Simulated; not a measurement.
How long does r²SCAN take for GaGeH2SF?

GaGeH2SF has 6 atoms, and is taken here as neutral and with spin multiplicity 1. A run at the r²SCAN-D4/def2-SVP level (106 basis functions) took 3.3 s, on 2 threads of an AMD EPYC 7R43 (Zen 3).

Neighbour distances include: Ga–Ge 2.87 Å, Ge–S 2.09 Å, Ga–S 2.47 Å, Ga–F 1.75 Å. Single points, run with an electronic-structure code. Hardware for each run: 2 threads of an AMD EPYC 7R43 (Zen 3).

Method     Basis                     Energy (hartree)  HOMO–LUMO gap (eV)  Wall time  Notes
r²SCAN-D4  def2-SVP (106 functions)  −4500.37886       3.46                3.3 s      no search from other starts
HF         STO-3G (52 functions)     −4445.00353       –                   0.79 s

No cost ratio is given, since the runs differ in settings.

The r²SCAN-D4/def2-SVP run was launched with:
    dft run input.yaml --threads 2 --pin off --max-ram 4350MiB --events-out events.jsonl --progress --plain --runs-dir runs

Times are wall-clock times, each measured once on a host shared with other jobs, which makes it rough. The program was a development build of December 2026, and later builds may differ in speed. Unless noted, its times include a search for a lower state from other starts. The results hold for the settings shown, and need not be converged.
